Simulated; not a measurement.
# Timings for CH5LiSn: PBE, CCSD(T) and more

CH5LiSn has 8 atoms, and is taken here as neutral and with spin multiplicity 1. A run at the CCSD(T)/def2-TZVPP level (170 basis functions) needed 50 s, on 2 threads of an Arm Neoverse V1. Every run below took under a minute.

Neighbour distances include: Sn–C 2.11 Å, Li–Sn 2.68 Å, Li–C 1.99 Å, Sn–H 1.71 to 1.82 Å. Single points, run with an electronic-structure code. Settings: def2-TZVPP (170 functions); core potential. Each one ran with 2 threads of an Arm Neoverse V1.

| Method | Energy (hartree) | Correlation energy (hartree) | HOMO–LUMO gap (eV) | Wall time | Notes |
| --- | --- | --- | --- | --- | --- |
| PBE-D4 | −262.81178 | – | – | 2.0 s |  |
| r²SCAN-D4 | −262.94834 | – | – | 4.5 s |  |
| B3LYP-D4 | −262.99633 | – | – | 2.4 s |  |
| PBE0-D4 | −262.83519 | – | 4.57 | 2.7 s |  |
| ωB97M-V | −262.80611 | – | – | 9.5 s |  |
| CCSD(T) | −262.15019 | −0.61472 | – | 50 s | 5 frozen orbitals |

With matching settings and hardware, r²SCAN-D4 took about 2.3 times as long as PBE-D4, ωB97M-V about 4.9 times and CCSD(T) about 26 times.

The CCSD(T) run was launched with `dft run in.yaml --threads 2 --pin off --events-out ev --progress --plain --max-ram 4352MiB`.

Each time is the wall time of a single run on a shared host, where other jobs can slow it. The program was a development build of December 2026, and later builds may differ in speed. Unless noted, its times include a search for a lower state from other starts. The results hold for the settings shown, and need not be converged.
